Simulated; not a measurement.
# The cost of calculations on HgTlAsS3

The system is a periodic cell of composition HgTlAsS3. A run at the HSE06 level (24 atoms, 2×2×2 k mesh) needed 7.8 min, on 6 threads of an Intel Xeon Platinum 8375C (Ice Lake). Every run below took under ten minutes.

Cell: 24 atoms, space group Cmce, edges of 6.177, 6.177 and 16.529 Å, angles of 90°, 90° and 95.7°, 26.15 Å³ per atom. Single points with forces, stress, DOS, Bader charges, populations and fields on a grid, run with an electronic-structure code. Settings: no spin polarisation. Each run used 6 threads of an Intel Xeon Platinum 8375C (Ice Lake).

| Method | Basis | k mesh | Gap (eV) | Pressure (GPa) | Largest force (eV/Å) | Wall time | Notes |
| --- | --- | --- | --- | --- | --- | --- | --- |
| r²SCAN | PAW (an earlier set), 500 eV | 6×6×2 | 1.70 | 0.0 | 0.006 | 3.9 min | also bands on a path |
| HSE06 | PAW (an earlier set), 420 eV | 2×2×2 | 2.25 | 0.0 | 0.245 | 7.8 min | also bands on a path |
| PBE0 | PAW (an earlier set), 420 eV | 2×2×2 | 2.93 | −0.1 | 0.254 | 4.0 min |  |

No ratio to r²SCAN is drawn for HSE06 or PBE0, since the runs differ in settings.

Starting cell: 24 atoms, space group Cmce, edges of 6.112, 6.112 and 16.188 Å, angles of 90°, 90° and 96.7°, 25.02 Å³ per atom. Relaxation of cell and atoms, run with an electronic-structure code. Settings: plane waves to 500 eV with PAW (an earlier set); a 4×4×2 k mesh; no spin polarisation. r²SCAN took 5.2 min on 6 threads of an Intel Xeon Platinum 8375C (Ice Lake). Result: relaxed volume 26.15 Å³/atom, gap 1.70 eV.

The HSE06 run was launched with `dft run input.yaml --threads 6 --pin off --max-ram 14336MiB --backend cpu --events-out ev --progress --plain --runs-dir out`.

Each time is the wall time of a single run on a host shared with other jobs, which makes it rough. The program was a development build of December 2026, and later builds may differ in speed. Gaps are read on the k mesh, which can miss the band edges. Results belong to these settings; their convergence is not shown here.
